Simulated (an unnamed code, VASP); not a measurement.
# Timings for InF3: r²SCAN

The system is a crystal of composition InF3. A relaxation of cell and atoms at the r²SCAN+rVV10 level (8 atoms, 8×8×4 k mesh) took 4.1 min in the unnamed code, on 4 threads of an Intel Xeon at 2.5 GHz (Skylake/Cascade Lake).

Starting cell: 8 atoms, space group Cmcm, edges of 4.672, 4.672 and 6.777 Å, angles of 90°, 90° and 140.1°, 11.85 Å³ per atom. Relaxation of cell and atoms, run with the unnamed code. Settings: plane waves to 500 eV with PAW; an 8×8×4 k mesh; no spin polarisation. r²SCAN+rVV10 took 4.1 min on 4 threads of an Intel Xeon at 2.5 GHz (Skylake/Cascade Lake). Result: relaxed volume 10.78 Å³/atom, gap 4.05 eV.

The cell is the same as at the start above. Single point with forces, stress and fields on a grid, computed with VASP 6.6.1. Settings: plane waves to 600 eV with PAW (F, In_d); an 8×8×4 k mesh; no spin polarisation; PBEsol. Result: gap 3.33 eV, pressure 0.2 GPa, largest force 0.077 eV/Å.

The r²SCAN+rVV10 run was launched with `dft run input.yaml --threads 4 --pin off --max-ram 4608MiB --backend cpu --events-out ev --progress --plain --runs-dir out`.

Times are wall-clock times, each measured once on a host shared with other jobs, which makes it rough. The unnamed code was a development build of December 2026, and later builds may differ in speed. Gaps are read on the k mesh, which can miss the band edges. The results hold for the settings shown, and need not be converged.
